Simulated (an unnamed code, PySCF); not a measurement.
# C4H4FNSe: results and run times by method

C4H4FNSe (SMILES Cc1cc(F)[se]n1) has 11 atoms, and is taken here as neutral and with spin multiplicity 1. A run at the CCSD(T)/def2-SVP level (136 basis functions) finished in 29 s in the unnamed code, on 4 threads of an Arm Neoverse V1.

Neighbour distances include: N–Se 1.84 Å, C–Se 1.88 Å, C–F 1.32 Å, C–N 1.31 Å. Single points, computed with the unnamed code. Each run used 4 threads of an Arm Neoverse V1.

| Method | Basis | Energy (hartree) | Correlation energy (hartree) | Wall time | Notes |
| --- | --- | --- | --- | --- | --- |
| MP2 | def2-TZVPP (290 functions) | −2708.96930 | −1.36103 | 8.4 s | 15 frozen orbitals |
| CCSD(T) | def2-SVP (136 functions) | −2708.12514 | −1.18115 | 29 s | 15 frozen orbitals |

No ratio is drawn from the two times, since the runs differ in settings.

Another geometry was used too. Neighbour distances include: N–Se 1.78 Å, C–Se 1.86 Å, C–F 1.33 Å, C–N 1.30 Å. TDDFT calculation with polarisability and fields on a grid, run with PySCF 2.14.0 (with in-house routines). Settings: def2-SVPD (196 functions); density fitting; PBE0 (6 singlets and 2 triplets). Result: lowest singlet excitation 4.89 eV, HOMO–LUMO gap 6.24 eV.

Neighbour distances include: N–Se 1.78 Å, C–Se 1.86 Å, C–F 1.33 Å, C–N 1.30 Å. Single point, computed with the unnamed code. Settings: def2-SVP (136 functions); no search from other starts. r²SCAN-D4 took 1.8 s on 4 threads of an Arm Neoverse V1. Result: energy −2710.25836 hartree.

The CCSD(T)/def2-SVP run was launched with `dft run input.yaml --threads 4 --pin off --max-ram 7830MiB --events-out events.jsonl --progress --plain --runs-dir runs`.

Each time is the wall time of a single run on a host shared with other jobs, which makes it rough. The times of the unnamed code are those of a development build of December 2026. Unless noted, its times include a search for a lower state from other starts. The results hold for the settings shown, and need not be converged.
